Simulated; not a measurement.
# What LDA and CCSD(T) cost for CH7AlSSi

CH7AlSSi (SMILES [CH3][Al]([SiH3])[SH]) has 11 atoms, and is taken here as neutral and with spin multiplicity 1. A run at the CCSD(T)/def2-TZVPP level (255 basis functions) took 1.7 min, on 4 threads of an Arm Neoverse V1. Every run below took under five minutes.

Neighbour distances include: Al–S 2.19 Å, Al–Si 2.45 Å, Al–C 1.95 Å, S–H 1.34 Å. Single points, run with an electronic-structure code. Each run used 4 threads of an Arm Neoverse V1.

| Method | Basis | Energy (hartree) | Correlation energy (hartree) | HOMO–LUMO gap (eV) | Dipole (D) | Wall time | Notes |
| --- | --- | --- | --- | --- | --- | --- | --- |
| LDA | def2-TZVPP (255 functions) | −968.51487 | – | 4.23 | – | 1.5 s |  |
| BLYP-D4 | def2-TZVPP (255 functions) | −972.50424 | – | 4.34 | – | 2.3 s |  |
| B97M-V | def2-TZVPP (255 functions) | −972.29271 | – | 4.70 | – | 11 s |  |
| r²SCAN-D4 | def2-TZVPP (255 functions) | −972.41745 | – | 4.78 | 1.90 | 6.0 s | also forces |
| HSE06-D4 | def2-TZVPP (255 functions) | −972.07847 | – | 5.39 | – | 3.9 s |  |
| PBE0-D4 | def2-TZVPP (255 functions) | −972.10204 | – | 6.16 | – | 3.5 s |  |
| ωB97X-V | def2-TZVPP (255 functions) | −972.36581 | – | 10.32 | – | 9.0 s |  |
| B2PLYP | def2-TZVPP (255 functions) | −972.11328 | – | – | – | 6.0 s | 16 frozen orbitals |
| MP2 | def2-QZVPP (477 functions) | −971.05520 | −0.60465 | – | – | 22 s | 16 frozen orbitals |
| RPA@PBE | def2-TZVPP (255 functions) | −971.40144 | −1.03280 | – | – | 5.5 s | 16 frozen orbitals |
| CCSD(T) | def2-TZVPP (255 functions) | −971.07376 | −0.65214 | – | – | 1.7 min | 16 frozen orbitals |

On like hardware and at like settings, B2PLYP/def2-TZVPP took about 4.1 times as long as LDA/def2-TZVPP, RPA@PBE/def2-TZVPP about 3.8 times and CCSD(T)/def2-TZVPP about 69 times. No ratio to LDA/def2-TZVPP is drawn for r²SCAN-D4/def2-TZVPP or MP2/def2-QZVPP, since the runs differ in settings.

The CCSD(T)/def2-TZVPP run was launched with `dft run in.yaml --threads 4 --pin off --events-out ev --progress --plain --max-ram 10444MiB`.

Each time is the wall time of a single run on a shared host, where other jobs can slow it. The program was a development build of December 2026, and later builds may differ in speed. Unless noted, its times include a search for a lower state from other starts. The results hold for the settings shown, and need not be converged.
